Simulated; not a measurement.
# B2Si at 9 levels of theory: results, times and hardware

B2Si has 3 atoms, and is taken here as neutral and with spin multiplicity 1. A run at the CCSD(T)/def2-TZVPP level (104 basis functions) took 1.6 s, on 2 threads of an Arm Neoverse V2, building on an earlier run.

Neighbour distances: B–Si 1.90 Å, B–B 1.51 Å. Single points, computed with an electronic-structure code. Settings: no search from other starts. Each one ran with 2 threads of an Arm Neoverse V2.

| Method | Basis | Energy (hartree) | Correlation energy (hartree) | HOMO–LUMO gap (eV) | Dipole (D) | Wall time | Notes |
| --- | --- | --- | --- | --- | --- | --- | --- |
| PBE-D4 | def2-TZVP (99 functions) | −338.78210 | – | 1.08 | 1.25 | 0.70 s | started from an earlier run; also forces |
| r²SCAN-D4 | def2-TZVP (99 functions) | −338.93643 | – | 1.30 | – | 1.2 s | started from an earlier run |
| HF | 6-31G (31 functions) | −337.98157 | – | 8.04 | – | 0.10 s |  |
| B3LYP-D4 | def2-TZVP (99 functions) | −339.02181 | – | 2.47 | – | 0.65 s | started from an earlier run |
| r²SCAN0-D4 | def2-TZVP (99 functions) | −338.91860 | – | 2.94 | – | 1.4 s | started from an earlier run |
| ωB97M-V | def2-TZVP (99 functions) | −338.95683 | – | 6.88 | – | 2.2 s | started from an earlier run |
| MP2 | def2-TZVP (99 functions) | −338.37876 | −0.30801 | – | – | 0.55 s | 7 frozen orbitals; started from an earlier run |
| RPA@PBE | def2-TZVP (99 functions) | −338.56327 | −0.52074 | – | – | 1.4 s | 7 frozen orbitals; started from an earlier run |
| CCSD(T) | def2-TZVPP (104 functions) | −338.42340 | −0.35262 | – | – | 1.6 s | 7 frozen orbitals; started from an earlier run |

No ratio to PBE-D4/def2-TZVP is drawn for the higher levels, since the runs differ in settings. The T1 diagnostic reaches 0.062, so coupled cluster is less dependable here than usual.

The CCSD(T)/def2-TZVPP run was launched with `dft run in.yaml --threads 2 --pin off --events-out ev --progress --plain --max-ram 4352MiB`.

Each time is the wall time of a single run on a host shared with other jobs, which makes it rough. The program was a development build of December 2026, and later builds may differ in speed. The results hold for the settings shown, and need not be converged.
